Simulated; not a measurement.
How long does CCSD(T) take for C6H5N3?

C6H5N3 (SMILES Cc1nccc(C#N)n1) has 14 atoms, and is taken here as neutral and with spin multiplicity 1. A run at the CCSD(T)/def2-SVP level (151 basis functions) finished in 89 s, on 2 threads of an Arm Neoverse V2.

Neighbour distances: C–N 1.16 to 1.34 Å, C–C 1.40 to 1.50 Å, C–H 1.09 to 1.10 Å. Single points, run with an electronic-structure code. Each run used 2 threads of an Arm Neoverse V2.

Method   Basis                       Energy (hartree)  Correlation energy (hartree)  Wall time  Notes
MP2      def2-TZVPP (349 functions)  −395.11083        −1.51153                      23 s       9 frozen orbitals
CCSD(T)  def2-SVP (151 functions)    −394.49286        −1.33704                      89 s       9 frozen orbitals

No ratio is drawn from the two times, since the runs differ in settings.

Another geometry was used too. Neighbour distances: C–N 1.14 to 1.33 Å, C–C 1.39 to 1.49 Å, C–H 1.08 to 1.09 Å. Single point, computed with an electronic-structure code. Settings: def2-SVP (151 functions); no search from other starts. r²SCAN-D4 took 3.9 s on 2 threads of an Arm Neoverse V2. Result: energy −395.36215 hartree, HOMO–LUMO gap 3.41 eV.

The CCSD(T)/def2-SVP run was launched with:
    dft run input.yaml --threads 2 --pin off --max-ram 5220MiB --events-out events.jsonl --progress --plain --runs-dir runs

Times are wall-clock times, each measured once on a shared host, where other jobs can slow it. The program was a development build of December 2026, and later builds may differ in speed. Unless noted, its times include a search for a lower state from other starts. The results hold for the settings shown, and need not be converged.
